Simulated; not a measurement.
# C4H11PSi2 at 2 levels of theory: results, times and hardware

C4H11PSi2 (SMILES [SiH3]P[SiH2]C1C=CC1) has 18 atoms, and is taken here as neutral and with spin multiplicity 1. A run at the r²SCAN-D4/def2-SVP level (165 basis functions) took 2.1 s, on 4 threads of an Arm Neoverse V2.

Neighbour distances include: Si–P 2.23 Å, Si–C 1.90 Å, C–C 1.33 to 1.56 Å, P–H 1.38 Å. Single points, run with an electronic-structure code. Each one ran with 4 threads of an Arm Neoverse V2.
- r²SCAN-D4 (def2-SVP, 165 functions; no search from other starts): 2.1 s; energy −1078.74989 hartree
- HF (STO-3G, 58 functions): 0.22 s; energy −1064.11695 hartree

No ratio is drawn from the two times, since the runs differ in settings.

The r²SCAN-D4/def2-SVP run was launched with `dft run input.yaml --threads 4 --pin off --max-ram 7830MiB --events-out events.jsonl --progress --plain --runs-dir runs`.

Times are wall-clock times, each measured once on a shared host, where other jobs can slow it. The times of the program are those of a development build of December 2026. Unless noted, its times include a search for a lower state from other starts. The results hold for the settings shown, and need not be converged.
